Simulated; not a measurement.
# How long does PBE0 take for As5Se2?

As5Se2 has 7 atoms, and is taken here with a charge of +1 and with spin multiplicity 1. A run at the PBE0-D4/def2-TZVP level (336 basis functions) needed 29 s, on 4 threads of an Arm Neoverse V2, building on an earlier run. Every run below took under a minute.

Neighbour distances: As–Se 2.27 to 2.44 Å, As–As 2.35 to 2.57 Å. Single points, computed with an electronic-structure code. Settings: def2-TZVP (336 functions); no search from other starts; started from an earlier run. Each one ran with 4 threads of an Arm Neoverse V2.

| Method | Energy (hartree) | HOMO–LUMO gap (eV) | Wall time | Notes |
| --- | --- | --- | --- | --- |
| PBE-D4 | −15980.08246 | 1.40 | 11 s | also forces |
| r²SCAN-D4 | −15982.36345 | 1.51 | 20 s |  |
| PBE0-D4 | −15980.51896 | 2.72 | 29 s |  |

No ratio to PBE-D4 is drawn for r²SCAN-D4 or PBE0-D4, since the runs differ in settings.

The PBE0-D4 run was launched with `dft run in.yaml --threads 4 --pin off --events-out ev --progress --plain --max-ram 6963MiB`.

Times are wall-clock times, each measured once on a host shared with other jobs, which makes it rough. The program was a development build of December 2026, and later builds may differ in speed. Results belong to these settings; their convergence is not shown here.
